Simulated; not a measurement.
# What r²SCAN and CCSD(T) cost for C4H3F3Se

C4H3F3Se (SMILES FC1C=CC(F)(F)[Se]1) has 11 atoms, and is taken here as neutral and with spin multiplicity 1. A run at the CCSD(T)/def2-SVP level (145 basis functions) finished in 53 s, on 4 threads of an Arm Neoverse V1. Every run below took under a minute.

Neighbour distances: C–Se 1.99 to 2.00 Å, C–F 1.36 to 1.38 Å, C–C 1.34 to 1.50 Å, C–H 1.10 to 1.11 Å. Single points, run with an electronic-structure code. Hardware for each run: 4 threads of an Arm Neoverse V1.
- MP2 (def2-TZVPP, 307 functions; 16 frozen orbitals): 11 s; energy −2853.16954 hartree, correlation energy −1.64581 hartree
- CCSD(T) (def2-SVP, 145 functions; 16 frozen orbitals): 53 s; energy −2852.04937 hartree, correlation energy −1.37667 hartree

No cost ratio is given, since the runs differ in settings.

Another geometry was used too. Neighbour distances: C–Se 1.99 Å, C–F 1.35 to 1.36 Å, C–C 1.32 to 1.50 Å, C–H 1.08 to 1.10 Å. Single point, computed with an electronic-structure code. Settings: def2-SVP (145 functions); no search from other starts. r²SCAN-D4 took 2.2 s on 4 threads of an Arm Neoverse V1. Result: energy −2854.41931 hartree.

The CCSD(T)/def2-SVP run was launched with `dft run input.yaml --threads 4 --pin off --max-ram 7830MiB --events-out events.jsonl --progress --plain --runs-dir runs`.

Each time is the wall time of a single run on a shared host, where other jobs can slow it. The program was a development build of December 2026, and later builds may differ in speed. Unless noted, its times include a search for a lower state from other starts. Results belong to these settings; their convergence is not shown here.
